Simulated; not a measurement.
# What HF and B3LYP cost for C3H6OS

C3H6OS (SMILES SCC1CO1) has 11 atoms, and is taken here as neutral and with spin multiplicity 3, which need not be its ground state. A run at the B3LYP/6-31G* level (91 basis functions) needed 7.2 s, on 1 thread of an AMD EPYC 9R45 (Zen 5).

Neighbour distances include: C–S 1.82 Å, C–O 1.42 Å, C–C 1.46 to 1.50 Å, S–H 1.34 Å. Single points, run with an electronic-structure code. Settings: unrestricted. Each run used 1 thread of an AMD EPYC 9R45 (Zen 5).

| Method | Basis | Energy (hartree) | Wall time |
| --- | --- | --- | --- |
| HF | 3-21G (61 functions) | −586.15475 | 2.0 s |
| B3LYP | 6-31G* (91 functions) | −591.09021 | 7.2 s |

No ratio is drawn from the two times, since the runs differ in settings.

The B3LYP/6-31G* run was launched with `dft run job.yaml --threads 1 --pin off --max-ram 2610MiB --events-out events.jsonl --progress --plain --runs-dir runs`.

Times are wall-clock times, each measured once on a shared host, where other jobs can slow it. The times of the program are those of a development build of December 2026. Unless noted, its times include a search for a lower state from other starts. Results belong to these settings; their convergence is not shown here.
